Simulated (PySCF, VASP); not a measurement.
# The cost of calculations on GeHCl3

The system is GeHCl3 in a periodic box. A run at the G₀W₀@PBE0 level (5 atoms, 1×1×1 k mesh) finished in 19 s in PySCF, on 2 threads of an Intel Xeon at 2.7 GHz, building on an earlier run.

Cell: 5 atoms, edges of 12.000, 12.000 and 13.000 Å, angles of 90°. Single points, run with PySCF 2.14.0. Settings: Gaussian basis def2-svp (all-electron); a 1×1×1 k mesh; no spin polarisation; integrals read from an earlier run. Each one ran with 2 threads of an Intel Xeon at 2.7 GHz.

| Method | Gap (eV) | Correlation energy (eV/atom) | Wall time | Notes |
| --- | --- | --- | --- | --- |
| RPA@PBE | – | −5.115 | 31 s | 24 frozen bands; time includes a second solve with a finite-size correction |
| G₀W₀@PBE0 | 13.20 | – | 19 s | 24 frozen bands |

No cost ratio is given, because of a start from an earlier run. The 13.20 eV of G₀W₀@PBE0 is a quasiparticle gap; its starting point has 8.17 eV.

The cell is the same as above. Single points with forces and stress, computed with VASP 6.6.1. Settings: plane waves to 900 eV with PAW (Cl_h, Ge_h, H_h); a 1×1×1 k mesh; no spin polarisation. Each run used 1 MPI rank on an AMD EPYC 9R45 (Zen 5).

| Method | Gap (eV) | Largest force (eV/Å) | Notes |
| --- | --- | --- | --- |
| RPBE-D4 | 5.29 | 0.491 | also fields on a grid |
| SCAN-D3(BJ) | 5.79 | 0.201 |  |

From RPBE-D4 to SCAN-D3(BJ) the gap goes from 5.29 to 5.79 eV.

The G₀W₀@PBE0 run was launched with `OMP_NUM_THREADS=2 python -u run.py > log`.

Each time is the wall time of a single run on a shared host, where other jobs can slow it. Gaps lie between the cell's highest filled and lowest empty level on the k mesh. Results belong to these settings; their convergence is not shown here.
